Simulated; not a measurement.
# CH4BNS: results and run times by method

CH4BNS (SMILES C=NBS) has 8 atoms, and is taken here as neutral and with spin multiplicity 1. A run at the CCSD(T)/def2-TZVPP level (191 basis functions) needed 47 s, on 2 threads of an Arm Neoverse V2.

Neighbour distances include: B–S 1.82 Å, C–N 1.24 Å, B–N 1.36 Å, S–H 1.34 Å. Single points, computed with an electronic-structure code. Settings: def2-TZVPP (191 functions). Each run used 2 threads of an Arm Neoverse V2.

| Method | Energy (hartree) | Correlation energy (hartree) | HOMO–LUMO gap (eV) | Wall time | Notes |
| --- | --- | --- | --- | --- | --- |
| PBE-D4 | −518.06544 | – | – | 1.6 s |  |
| r²SCAN-D4 | −518.29201 | – | – | 3.2 s |  |
| B3LYP-D4 | −518.42798 | – | – | 2.2 s |  |
| PBE0-D4 | −518.10614 | – | 5.75 | 2.1 s |  |
| ωB97M-V | −518.31428 | – | – | 8.0 s |  |
| CCSD(T) | −517.65213 | −0.70498 | – | 47 s | 8 frozen orbitals |

At the same numerical settings on the same kind of machine, r²SCAN-D4 took about 2.0 times as long as PBE-D4, ωB97M-V about 5.0 times and CCSD(T) about 29 times.

The CCSD(T) run was launched with `dft run in.yaml --threads 2 --pin off --events-out ev --progress --plain --max-ram 4352MiB`.

Each time is the wall time of a single run on a shared host, where other jobs can slow it. The times of the program are those of a development build of December 2026. Unless noted, its times include a search for a lower state from other starts. Results belong to these settings; their convergence is not shown here.
